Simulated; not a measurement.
# Timings for C4H7Cl3: r²SCAN, CCSD(T) and more

C4H7Cl3 (SMILES CC(Cl)CC(Cl)Cl) has 14 atoms, and is taken here as neutral and with spin multiplicity 1. A run at the CCSD(T)/def2-SVP level (145 basis functions) needed 29 s, on 4 threads of an Arm Neoverse V1. Every run below took under a minute.

Neighbour distances: C–Cl 1.80 to 1.83 Å, C–C 1.52 to 1.53 Å, C–H 1.09 to 1.10 Å. Single points, run with an electronic-structure code. Each run used 4 threads of an Arm Neoverse V1.

| Method | Basis | Energy (hartree) | Correlation energy (hartree) | Wall time | Notes |
| --- | --- | --- | --- | --- | --- |
| MP2 | def2-TZVPP (348 functions) | −1535.40643 | −1.26273 | 11 s | 19 frozen orbitals |
| CCSD(T) | def2-SVP (145 functions) | −1534.57817 | −1.08142 | 29 s | 19 frozen orbitals |

No ratio is drawn from the two times, since the runs differ in settings.

Another geometry was used too. Neighbour distances: C–Cl 1.78 to 1.80 Å, C–C 1.52 to 1.53 Å, C–H 1.09 Å. Single point, run with an electronic-structure code. Settings: def2-SVP (145 functions); no search from other starts. r²SCAN-D4 took 2.0 s on 4 threads of an Arm Neoverse V1. Result: energy −1536.52063 hartree.

The CCSD(T)/def2-SVP run was launched with `dft run input.yaml --threads 4 --pin off --max-ram 7830MiB --events-out events.jsonl --progress --plain --runs-dir runs`.

Times are wall-clock times, each measured once on a shared host, where other jobs can slow it. The program was a development build of December 2026, and later builds may differ in speed. Unless noted, its times include a search for a lower state from other starts. Results belong to these settings; their convergence is not shown here.
